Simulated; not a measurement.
# What r²SCAN and CCSD(T) cost for C2H5BF2O

C2H5BF2O (SMILES CC(F)OBF) has 11 atoms, and is taken here as neutral and with spin multiplicity 1. A run at the CCSD(T)/def2-SVP level (109 basis functions) took 8.7 s, on 2 threads of an Intel Xeon 6975P-C (Granite Rapids). Every run below took under ten seconds.

Neighbour distances include: C–F 1.37 Å, C–O 1.40 Å, B–F 1.33 Å, B–O 1.35 Å. Single points, run with an electronic-structure code. Hardware for each run: 2 threads of an Intel Xeon 6975P-C (Granite Rapids).

| Method | Basis | Energy (hartree) | Correlation energy (hartree) | Wall time | Notes |
| --- | --- | --- | --- | --- | --- |
| MP2 | def2-TZVPP (256 functions) | −378.51764 | −1.16597 | 6.3 s | 6 frozen orbitals |
| CCSD(T) | def2-SVP (109 functions) | −377.86591 | −0.97101 | 8.7 s | 6 frozen orbitals |

No ratio is drawn from the two times, since the runs differ in settings.

Another geometry was used too. Neighbour distances include: C–F 1.38 Å, C–O 1.39 Å, B–F 1.33 Å, B–O 1.33 Å. Single point, computed with an electronic-structure code. Settings: def2-SVP (109 functions); no search from other starts. r²SCAN-D4 took 0.84 s on 2 threads of an Intel Xeon 6975P-C (Granite Rapids). Result: energy −378.61093 hartree, HOMO–LUMO gap 7.87 eV.

The CCSD(T)/def2-SVP run was launched with `dft run input.yaml --threads 2 --pin off --max-ram 5220MiB --events-out events.jsonl --progress --plain --runs-dir runs`.

Each time is the wall time of a single run on a shared host, where other jobs can slow it. The program was a development build of December 2026, and later builds may differ in speed. Unless noted, its times include a search for a lower state from other starts. The results hold for the settings shown, and need not be converged.
